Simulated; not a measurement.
# Timings for B2P: PBE, CCSD(T) and more

B2P has 3 atoms, and is taken here with a charge of +1 and with spin multiplicity 1. A run at the CCSD(T)/def2-TZVPP level (104 basis functions) finished in 1.0 s, on 4 threads of an Arm Neoverse V2, building on an earlier run. Every run below took under ten seconds.

Neighbour distances: B–P 1.81 Å, B–B 1.51 Å. Single points, computed with an electronic-structure code. Settings: no search from other starts; started from an earlier run. Each run used 4 threads of an Arm Neoverse V2.

| Method | Basis | Energy (hartree) | Correlation energy (hartree) | HOMO–LUMO gap (eV) | Wall time | Notes |
| --- | --- | --- | --- | --- | --- | --- |
| PBE-D4 | def2-TZVP (99 functions) | −390.34459 | – | 1.61 | 0.45 s | also forces |
| r²SCAN-D4 | def2-TZVP (99 functions) | −390.51063 | – | 1.96 | 0.90 s |  |
| HF | def2-TZVP (99 functions) | −389.63603 | – | 9.80 | 0.25 s |  |
| B3LYP-D4 | def2-TZVP (99 functions) | −390.59494 | – | 3.22 | 0.55 s |  |
| CAM-B3LYP-D4 | def2-TZVP (99 functions) | −390.52894 | – | 6.10 | 0.55 s |  |
| ωB97M-V | def2-TZVP (99 functions) | −390.53663 | – | 7.94 | 1.4 s |  |
| MP2 | def2-TZVP (99 functions) | −389.93374 | −0.29771 | – | 0.40 s | 7 frozen orbitals |
| RPA@PBE | def2-TZVP (99 functions) | −390.12708 | −0.52329 | – | 0.70 s | 7 frozen orbitals |
| CCSD(T) | def2-TZVPP (104 functions) | −389.98307 | −0.34701 | – | 1.0 s | 7 frozen orbitals |

No ratio to PBE-D4/def2-TZVP is drawn for the higher levels, since the runs differ in settings. The T1 diagnostic reaches 0.059, so coupled cluster is less dependable here than usual.

The CCSD(T)/def2-TZVPP run was launched with `dft run in.yaml --threads 4 --pin off --events-out ev --progress --plain --max-ram 3916MiB`.

Each time is the wall time of a single run on a shared host, where other jobs can slow it. The times of the program are those of a development build of December 2026. Results belong to these settings; their convergence is not shown here.
